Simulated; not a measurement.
# What PBE and HSE06 cost for Al47GeN48

The system is a supercell of composition Al47GeN48. A run at the HSE06 level (96 atoms, 1×1×1 shifted k mesh) took 45 s, on one NVIDIA GB300 GPU and 8 threads of an Arm Neoverse V2. Every run below took under a minute.

Cell: 96 atoms, edges of 9.341, 10.787 and 9.967 Å, angles of 90°, 10.46 Å³ per atom. Single points with forces, populations and analysis of states, computed with an electronic-structure code. Settings: a 1×1×1 shifted k mesh; spin-polarised; symmetry off.

| Method | Basis | Gap (eV) | Largest force (eV/Å) | Net moment (μB) | Wall time | Hardware |
| --- | --- | --- | --- | --- | --- | --- |
| PBE | PAW, 420 eV | 0.39 | 0.131 | 1.00 | 9.2 s | 1 × NVIDIA H100 + 4 threads, AMD EPYC 7R13 (Zen 3) |
| r²SCAN | PAW, 500 eV | 0.75 | 0.307 | 1.00 | 13 s | 1 × NVIDIA H100 + 4 threads, AMD EPYC 7R13 (Zen 3) |
| HSE06 | PAW, 420 eV | 1.25 | 0.242 | 1.00 | 45 s | 1 × NVIDIA GB300 + 8 threads, Arm Neoverse V2 |

No ratio to PBE is drawn for r²SCAN or HSE06, since the runs differ in hardware or settings. From PBE to HSE06 the gap goes from 0.39 to 1.25 eV.

The HSE06 run was launched with `dft run in.yaml --threads 8 --pin off --max-ram 118750MiB --runs-dir r --events-out ev --progress --plain --backend cuda --devices 0,`.

Each time is the wall time of a single run on a shared host, where other jobs can slow it. Other jobs may have used the GPU too. The times of the program are those of a development build of December 2026. With spin, its times can include a search for a lower state. Gaps lie between the cell's highest filled and lowest empty level on the k mesh. Results belong to these settings; their convergence is not shown here.
